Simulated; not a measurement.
# What r²SCAN and CCSD(T) cost for C3FO

C3FO (SMILES O=[C-]C#CF) has 5 atoms, and is taken here with a charge of −1 and with spin multiplicity 1. A run at the CCSD(T)/def2-SVPD level (106 basis functions) finished in 9.3 s, on 2 threads of an Arm Neoverse V1. Every run below took under ten seconds.

Neighbour distances: C–F 1.47 Å, C–O 1.22 Å, C–C 1.29 to 1.37 Å. Single points, computed with an electronic-structure code. Hardware for each run: 2 threads of an Arm Neoverse V1.
- PBE0 (def2-TZVPD, 191 functions; also forces): 3.6 s; energy −289.11341 hartree, HOMO–LUMO gap 3.99 eV
- MP2 (def2-TZVPPD, 191 functions; 5 frozen orbitals): 3.6 s; energy −288.85227 hartree, correlation energy −0.94186 hartree
- CCSD(T) (def2-SVPD, 106 functions; 5 frozen orbitals): 9.3 s; energy −288.40057 hartree, correlation energy −0.82391 hartree

No ratio to PBE0/def2-TZVPD is drawn for MP2/def2-TZVPPD or CCSD(T)/def2-SVPD, since the runs differ in settings.

Another geometry was used too. Neighbour distances: C–F 1.48 Å, C–O 1.21 Å, C–C 1.25 to 1.34 Å. Single point, computed with an electronic-structure code. Settings: def2-SVPD (106 functions); no search from other starts. r²SCAN-D4 took 1.4 s on 2 threads of an Arm Neoverse V1. Result: energy −288.95844 hartree.

The CCSD(T)/def2-SVPD run was launched with `dft run input.yaml --threads 2 --pin off --max-ram 4350MiB --events-out events.jsonl --progress --plain --runs-dir runs`.

Times are wall-clock times, each measured once on a host shared with other jobs, which makes it rough. The times of the program are those of a development build of December 2026. Unless noted, its times include a search for a lower state from other starts. Results belong to these settings; their convergence is not shown here.
